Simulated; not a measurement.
# What PBE and CCSD(T) cost for C2H3LiO

C2H3LiO has 7 atoms, and is taken here as neutral and with spin multiplicity 1. A run at the CCSD(T)/def2-TZVPP level (154 basis functions) finished in 28 s, on 2 threads of an Arm Neoverse V2. Every run below took under a minute.

Neighbour distances: C–O 1.29 to 1.59 Å, Li–C 1.82 Å, O–H 0.98 Å, C–H 1.10 Å. Single points, computed with an electronic-structure code. Settings: def2-TZVPP (154 functions). Each one ran with 2 threads of an Arm Neoverse V2.
- PBE-D4: 1.5 s; energy −160.33507 hartree
- r²SCAN-D4: 2.9 s; energy −160.43956 hartree
- B3LYP-D4: 2.2 s; energy −160.55328 hartree
- PBE0-D4: 2.0 s; energy −160.33233 hartree, HOMO–LUMO gap 2.67 eV
- ωB97M-V: 9.0 s; energy −160.46620 hartree
- CCSD(T) (3 frozen orbitals): 28 s; energy −160.20954 hartree, correlation energy −0.64680 hartree

On like hardware and at like settings, r²SCAN-D4 took about 1.9 times as long as PBE-D4, ωB97M-V about 6.0 times and CCSD(T) about 18 times.

The CCSD(T) run was launched with `dft run in.yaml --threads 2 --pin off --events-out ev --progress --plain --max-ram 4352MiB`.

Times are wall-clock times, each measured once on a host shared with other jobs, which makes it rough. The times of the program are those of a development build of December 2026. Unless noted, its times include a search for a lower state from other starts. Results belong to these settings; their convergence is not shown here.
